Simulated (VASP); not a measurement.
# The cost of calculations on Ti4HBr

The system is a crystal of composition Ti4HBr. A relaxation of cell and atoms at the r²SCAN level (6 atoms, 8×8×8 k mesh) needed 40 min in VASP, with 1 MPI rank on an AMD EPYC (Zen 5).

Starting cell: 6 atoms, space group F-43m, edges of 5.378 Å, angles of 60°, 18.33 Å³ per atom. Relaxations of cell and atoms, run with VASP 6.6.1. Settings: an 8×8×8 k mesh; no spin polarisation.

| Method | Basis | Relaxed volume (Å³/atom) | Gap (eV) | Wall time | Hardware |
| --- | --- | --- | --- | --- | --- |
| PBE | PAW (Br, H, Ti_sv), 600 eV | 18.24 | none | 9.7 min | 1 MPI rank, Intel Xeon 6975P-C (Granite Rapids) |
| r²SCAN | PAW (Br, H, Ti_sv), 550 eV | 18.24 | none | 40 min | 1 MPI rank, AMD EPYC (Zen 5) |

No cost ratio is given, since the runs differ in hardware and settings. The time of r²SCAN includes a first relaxation with PBE, which took 14 min.

Each step of the r²SCAN run was launched with `mpirun -np 1 vasp_std > vasp.out`.

Times are wall-clock times, each measured once on a host shared with other jobs, which makes it rough. Results belong to these settings; their convergence is not shown here.
